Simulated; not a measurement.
# Si31F at 4 levels of theory: results, times and hardware

The system is a supercell of composition Si31F. A run at the HSE06 level (32 atoms, 1×1×1 shifted k mesh) took 71 s, on 8 threads of an Arm Neoverse V1, building on an earlier run. Every run below took under five minutes.

Cell: 32 atoms, edges of 9.474 Å, angles of 109.5°, 20.46 Å³ per atom. Single points with forces, computed with an electronic-structure code. Settings: a 1×1×1 shifted k mesh; spin-polarised; total moment held. Each run used 8 threads of an Arm Neoverse V1.
- LDA (plane waves to 420 eV with PAW (an earlier set)): 9.0 s; gap 0.06 eV, largest force 0.331 eV/Å, net moment 1.00 μB
- PBE (plane waves to 550 eV with PAW (an earlier set)): 14 s; gap 0.17 eV, largest force 0.009 eV/Å, net moment 1.00 μB
- r²SCAN (plane waves to 500 eV with PAW (an earlier set)): 17 s; gap 0.51 eV, largest force 0.538 eV/Å, net moment 1.00 μB
- HSE06 (plane waves to 420 eV with PAW (an earlier set); started from an earlier run; also populations, field gradients and analysis of states): 71 s; gap 0.84 eV, largest force 0.632 eV/Å, net moment 1.00 μB

No ratio to PBE is drawn for r²SCAN or HSE06, since the runs differ in settings. The gap is 0.78 eV wider with HSE06 than with LDA. At one k point in this cell, the results of HSE06 may be off.

The HSE06 run was launched with `dft run input.yaml --threads 8 --pin off --max-ram 18841MiB --backend cpu --events-out ev --progress --plain --runs-dir out`.

Each time is the wall time of a single run on a shared host, where other jobs can slow it. The program was a development build of December 2026, and later builds may differ in speed. With spin, its times can include a search for a lower state. Gaps lie between the cell's highest filled and lowest empty level on the k mesh. The 1×1×1 mesh is coarse, and a denser one would cost more. The results hold for the settings shown, and need not be converged.
